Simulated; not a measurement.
Sn35Se36: results and run times by method

The system is a supercell of composition Sn35Se36 with a charge of −2 per cell. A run at the HSE06 level (71 atoms, 1×1×1 shifted k mesh) took 48 s, on one NVIDIA H100 GPU and 4 threads of an AMD EPYC 7R13 (Zen 3), building on an earlier run. Every run below took under a minute.

Cell: 71 atoms, edges of 11.812, 12.624 and 13.676 Å, angles of 90°, 28.72 Å³ per atom. Single points with forces, computed with an electronic-structure code. Settings: no spin polarisation. Each run used one NVIDIA H100 GPU and 4 threads of an AMD EPYC 7R13 (Zen 3).

Method  Basis                         k mesh         Gap (eV)  Largest force (eV/Å)  Wall time  Notes
PBE     PAW (an earlier set), 420 eV  2×2×2 shifted  1.25      0.049                 20 s       started from an earlier run; also populations and analysis of states
r²SCAN  PAW (an earlier set), 500 eV  1×1×1 shifted  1.55      0.266                 8.2 s
HSE06   PAW (an earlier set), 420 eV  1×1×1 shifted  1.80      0.275                 48 s       started from an earlier run; also populations and analysis of states

No ratio to PBE is drawn for r²SCAN or HSE06, since the runs differ in settings.

Each time is the wall time of a single run on a shared host, where other jobs can slow it. Other jobs may have used the GPU too. The program was a development build of December 2026, and later builds may differ in speed. Gaps lie between the cell's highest filled and lowest empty level on the k mesh. The results hold for the settings shown, and need not be converged.
